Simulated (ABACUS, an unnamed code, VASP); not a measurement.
# Timings for Al: PBE, PBE0 and more

The system is a crystal of composition Al. A relaxation of cell and atoms at the PBE0 level (1 atom, 6×6×6 k mesh) finished in 70 s in VASP, with 1 MPI rank on an Intel Xeon Platinum 8375C (Ice Lake).

Starting cell: 1 atom, space group Fm-3m, edges of 2.864 Å, angles of 60°, 16.60 Å³ per atom. Relaxations of cell and atoms, computed with VASP 6.6.1. Settings: plane waves to 600 eV with PAW (Al); no spin polarisation.

| Method | k mesh | Relaxed volume (Å³/atom) | Gap (eV) | Wall time | Hardware | Notes |
| --- | --- | --- | --- | --- | --- | --- |
| PBE | 16×16×16 | 16.48 | none | 5.5 s | 1 MPI rank, Intel Xeon 6975P-C (Granite Rapids) |  |
| RPBE | 16×16×16 | 16.75 | none | 5.5 s | 1 MPI rank, Intel Xeon 6975P-C (Granite Rapids) |  |
| r²SCAN | 16×16×16 | 15.86 | none | 40 s | 1 MPI rank, Intel Xeon 6975P-C (Granite Rapids) |  |
| HF | 6×6×6 | 20.50 | none | 6.7 min | 1 MPI rank, AMD EPYC 7571 | PRECFOCK = Fast |
| PBE0 | 6×6×6 | 16.31 | none | 70 s | 1 MPI rank, Intel Xeon Platinum 8375C (Ice Lake) | PRECFOCK = Fast |

No ratio to PBE is drawn for r²SCAN or PBE0, because of different hardware or settings or possibly different numbers of steps. The cell relaxes to 15.86 Å³ per atom with r²SCAN, against 16.48 with PBE. The times of HF and PBE0 include a first step with PBE, which took 5.1 s and 3.4 s.

The cell is the same as at the start above. Single points with forces and stress, run with the unnamed code. Settings: a 6×6×6 k mesh; no spin polarisation.

| Method | Basis | Gap (eV) | Pressure (GPa) | Hardware | Notes |
| --- | --- | --- | --- | --- | --- |
| PBE | PAW, 420 eV | none | 0.0 | 2 threads, Arm Neoverse V2 | also fields on a grid |
| r²SCAN | PAW, 500 eV | none | −3.0 | 2 threads, Arm Neoverse V1 | also bands on a path |
| HF | PAW, 420 eV | none | 4.6 | 2 threads, Arm Neoverse V2 |  |
| PBE0 | PAW, 420 eV | none | −1.2 | 1 × NVIDIA H100 + 2 threads, AMD EPYC 7R13 (Zen 3) | also fields on a grid |
| PBEsol0 | PAW, 420 eV | none | −2.1 | 2 threads, Arm Neoverse V2 |  |

No ratio to PBE is drawn for r²SCAN, PBE0 or PBEsol0, since the runs differ in hardware or settings.

The cell is the same as above. Single points with stress, computed with ABACUS 3.10.1. Settings: no spin polarisation.

| Method | Basis | k mesh | Gap (eV) | Pressure (GPa) | Hardware |
| --- | --- | --- | --- | --- | --- |
| PBE | PseudoDojo NC SR 0.4.1 PBE standard, 558 eV | 9×9×9 | none | −0.4 | 4 MPI ranks, Intel Xeon Platinum 8259CL (Cascade Lake) |
| r²SCAN | SG15 ONCV 1.2 PBE, 939 eV | 7×7×7 | none | −5.8 | 4 MPI ranks, Intel Xeon Platinum 8488C (Sapphire Rapids) |

Each step of the PBE0 (VASP) run was launched with `mpirun -np 1 vasp_std > vasp.out`.

Each time is the wall time of a single run on a shared host, where other jobs can slow it. The unnamed code was a development build of December 2026. Results belong to these settings; their convergence is not shown here.
